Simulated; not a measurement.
How long does PBE0 take for Ni2Cu?

Ni2Cu has 3 atoms, and is taken here as neutral and with spin multiplicity 2. A run at the PBE0-D4/def2-TZVP level (135 basis functions) needed 17 s, on 4 threads of an Arm Neoverse V1.

Neighbour distances: Ni–Cu 2.37 Å, Ni–Ni 2.13 Å. Single points, run with an electronic-structure code. Settings: def2-TZVP (135 functions); unrestricted; no search from other starts. Hardware for each run: 4 threads of an Arm Neoverse V1.

Method     Energy (hartree)  Wall time  Notes
PBE-D4     −4656.49070       15 s       started from an earlier run
r²SCAN-D4  −4657.12451       34 s       started from an earlier run
PBE0-D4    −4656.42478       17 s

No ratio to PBE-D4 is drawn for r²SCAN-D4 or PBE0-D4, because of different settings or a start from an earlier run. ⟨S²⟩ of the unrestricted determinant reaches 1.58, against 0.75 for a pure spin state.

The PBE0-D4 run was launched with:
    dft run in.yaml --threads 4 --pin off --events-out ev --progress --plain --max-ram 3916MiB

Each time is the wall time of a single run on a host shared with other jobs, which makes it rough. The program was a development build of December 2026, and later builds may differ in speed. Results belong to these settings; their convergence is not shown here.
